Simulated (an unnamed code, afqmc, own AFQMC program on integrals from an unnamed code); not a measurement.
# CLi at 16 levels of theory: results, times and hardware

CLi has 2 atoms, and is taken here with a charge of +1 and with spin multiplicity 1. A run at the full CI/aug-cc-pVTZ level (92 basis functions) finished in 71 s in the unnamed code, on 1 thread of an Arm Neoverse V1.

Neighbour distances: Li–C 2.29 Å. The geometry need not be a minimum. Single points, computed with the unnamed code. Hardware for each run: 1 thread of an Arm Neoverse V1.

| Method | Basis | Energy (hartree) | Correlation energy (hartree) | Wall time | Notes |
| --- | --- | --- | --- | --- | --- |
| PBE | cc-pVQZ (110 functions) | −45.06116 | – | 14 s | unrestricted |
| B97M-V | cc-pVQZ (110 functions) | −45.16450 | – | 34 s | unrestricted |
| r²SCAN | cc-pVQZ (110 functions) | −45.11535 | – | 25 s | unrestricted |
| HF | cc-pVQZ (110 functions) | −44.92676 | – | 2.0 s | unrestricted |
| B3LYP | cc-pVQZ (110 functions) | −45.15386 | – | 6.0 s | unrestricted |
| PBE0 | cc-pVQZ (110 functions) | −45.07488 | – | 6.0 s | unrestricted |
| ωB97M-V | cc-pVQZ (110 functions) | −45.12052 | – | 18 s | unrestricted |
| B2PLYP | cc-pVQZ (110 functions) | −45.10236 | – | 8.5 s | 2 frozen orbitals; unrestricted |
| MP2 | cc-pVDZ (28 functions) | −44.96657 | −0.05093 | 0.39 s | no frozen orbitals; unrestricted |
| RPA@PBE | cc-pVQZ (110 functions) | −45.10370 | −0.18437 | 19 s | 2 frozen orbitals; unrestricted |
| FIC-NEVPT4(SD)(2,7) | def2-mTZVP (27 functions) | −45.00009 | – | 1.8 s |  |
| CCSD(T) | cc-pVQZ (110 functions) | −45.00320 | −0.12490 | 4.2 s | 2 frozen orbitals |
| CCSDT | 6-31G* (30 functions) | −44.97128 | −0.10645 | 7.0 s | no frozen orbitals; density fitting; also forces |
| CCSDT(Q) | cc-pVQZ (110 functions) | −45.00459 | −0.12629 | 44 s | 2 frozen orbitals |
| full CI | aug-cc-pVTZ (92 functions) | −44.99936 | – | 71 s | 2 frozen orbitals |

On like hardware and at like settings, CCSDT(Q)/cc-pVQZ took about 11 times as long as CCSD(T)/cc-pVQZ. No ratio to CCSD(T)/cc-pVQZ is drawn for CCSDT/6-31G* or full CI/aug-cc-pVTZ, since the runs differ in settings. ⟨S²⟩ of the unrestricted determinant reaches 0.99, against 0.00 for a pure spin state. CCSDT(Q)/cc-pVQZ lies 1.39 millihartree below CCSD(T)/cc-pVQZ.

The geometry is the same as above. Single point, run with afqmc (an in-house AFQMC program). Settings: cc-pVTZ (60 functions); 4 correlated electrons; integrals made beforehand. AFQMC/HF (phaseless, with the HF trial state; statistical error 2.01 millihartree) result: energy −44.99944 hartree.

The full CI/aug-cc-pVTZ run was launched with `dft run in.yaml --threads 1 --pin off --events-out ev --progress --plain --max-ram 2393MiB`.

Times are wall-clock times, each measured once on a host shared with other jobs, which makes it rough. The times of the unnamed code are those of a development build of December 2026. Unless noted, its times include a search for a lower state from other starts. The results hold for the settings shown, and need not be converged.
